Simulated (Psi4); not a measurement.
# The cost of calculations on CH3NSn

CH3NSn has 6 atoms, and is taken here with a charge of −1 and with spin multiplicity 2. A run at the MP3/def2-SVPD level (96 basis functions) took 23 s in Psi4, on 1 thread of an Intel Xeon Platinum 8488C (Sapphire Rapids). Every run below took under five minutes.

Neighbour distances: Sn–C 2.09 Å, C–N 1.14 Å, Sn–H 1.65 Å. Single points, computed with Psi4 1.11. Settings: def2-SVPD (96 functions); unrestricted; core potential. Hardware for each run: 1 thread of an Intel Xeon Platinum 8488C (Sapphire Rapids).
- ωB97X-V: 2.3 min; energy −308.75335 hartree
- DSD-PBEP86 (6 frozen orbitals; density fitting for correlation): 31 s; energy −308.16018 hartree
- MP3 (6 frozen orbitals): 23 s; energy −307.66439 hartree, correlation energy −0.44560 hartree

No ratio to ωB97X-V is drawn for DSD-PBEP86 or MP3, since the runs differ in settings. The highest filled level lies above zero in at least one run, where the extra charge is then held only by the finite basis.

The MP3 run was launched with `psi4 -i calc.dat -o calc.out -n 1`.

Each time is the wall time of a single run on a shared host, where other jobs can slow it. Results belong to these settings; their convergence is not shown here.
